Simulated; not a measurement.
# Timings for CH7GaGe: LDA, CCSD(T) and more

CH7GaGe (SMILES [GaH2][CH2][GeH3]) has 10 atoms, and is taken here as neutral and with spin multiplicity 1. A run at the CCSD(T)/def2-TZVPP level (225 basis functions) finished in 35 s, on 4 threads of an AMD EPYC 9R45 (Zen 5). Every run below took under a minute.

Neighbour distances include: Ge–C 1.96 Å, Ga–C 1.96 Å, Ge–H 1.54 Å, Ga–H 1.57 Å. Single points, run with an electronic-structure code. Each one ran with 4 threads of an AMD EPYC 9R45 (Zen 5).

| Method | Basis | Energy (hartree) | Correlation energy (hartree) | HOMO–LUMO gap (eV) | Dipole (D) | Wall time | Notes |
| --- | --- | --- | --- | --- | --- | --- | --- |
| LDA | def2-TZVPP (225 functions) | −4037.54390 | – | 4.27 | – | 0.45 s |  |
| revPBE-D4 | def2-TZVPP (225 functions) | −4043.86588 | – | 4.51 | – | 0.65 s |  |
| B97M-V | def2-TZVPP (225 functions) | −4043.41326 | – | 4.80 | – | 2.7 s |  |
| r²SCAN-D4 | def2-TZVPP (225 functions) | −4044.11593 | – | 4.95 | 0.91 | 1.6 s | also forces |
| HSE06-D4 | def2-TZVPP (225 functions) | −4043.59341 | – | 5.63 | – | 1.2 s |  |
| PBE0-D4 | def2-TZVPP (225 functions) | −4043.59730 | – | 6.39 | – | 1.1 s |  |
| ωB97X-V | def2-TZVPP (225 functions) | −4043.78584 | – | 10.59 | – | 2.5 s |  |
| B2PLYP | def2-TZVPP (225 functions) | −4043.38213 | – | – | – | 1.8 s | 19 frozen orbitals |
| MP2 | def2-QZVPP (445 functions) | −4041.83851 | −1.20404 | – | – | 7.5 s | 19 frozen orbitals |
| RPA@PBE | def2-TZVPP (225 functions) | −4041.61069 | −1.12919 | – | – | 1.5 s | 19 frozen orbitals |
| CCSD(T) | def2-TZVPP (225 functions) | −4041.28674 | −0.73702 | – | – | 35 s | 19 frozen orbitals |

On like hardware and at like settings, B2PLYP/def2-TZVPP took about 0.65 times as long as B97M-V/def2-TZVPP, RPA@PBE/def2-TZVPP about 0.56 times and CCSD(T)/def2-TZVPP about 13 times. A ratio under one can come from fewer iterations or a quieter host. No ratio to B97M-V/def2-TZVPP is drawn for MP2/def2-QZVPP, since the runs differ in settings.

The CCSD(T)/def2-TZVPP run was launched with `dft run in.yaml --threads 4 --pin off --events-out ev --progress --plain --max-ram 10444MiB`.

Each time is the wall time of a single run on a host shared with other jobs, which makes it rough. The times of the program are those of a development build of December 2026. Unless noted, its times include a search for a lower state from other starts. Results belong to these settings; their convergence is not shown here.
